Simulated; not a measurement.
# How long does PBE0 take for C6H16FeN6S2?

C6H16FeN6S2 has 31 atoms, and is taken here as neutral and with spin multiplicity 5, which need not be its ground state. A run at the PBE0-D4/def2-TZVP level (587 basis functions) took 17 s, on one NVIDIA H100 GPU and 2 threads of an AMD EPYC 7R13 (Zen 3). Every run below took under a minute.

Neighbour distances include: Fe–N 1.92 to 2.29 Å, C–S 1.58 Å, C–N 1.20 to 1.48 Å, C–C 1.52 Å. Single points, run with an electronic-structure code. Settings: def2-TZVP (587 functions); unrestricted; no search from other starts; density fitting. Hardware for each run: one NVIDIA H100 GPU and 2 threads of an AMD EPYC 7R13 (Zen 3).
- PBE-D4 (started from an earlier run): 6.0 s; energy −2626.01722 hartree
- B97M-V (started from an earlier run): 14 s; energy −2626.72623 hartree
- r²SCAN-D4 (started from an earlier run): 10 s; energy −2626.88819 hartree
- PBE0-D4: 17 s; energy −2626.12336 hartree

No ratio to PBE-D4 is drawn for B97M-V, r²SCAN-D4 or PBE0-D4, because of different settings or a start from an earlier run.

The PBE0-D4 run was launched with `dft run in.yaml --threads 2 --pin off --events-out ev --progress --plain --max-ram 32768MiB --backend cuda --devices 0, --max-vram 18GiB`.

Times are wall-clock times, each measured once on a host shared with other jobs, which makes it rough. Other jobs may have used the GPU too. The program was a development build of December 2026, and later builds may differ in speed. Results belong to these settings; their convergence is not shown here.
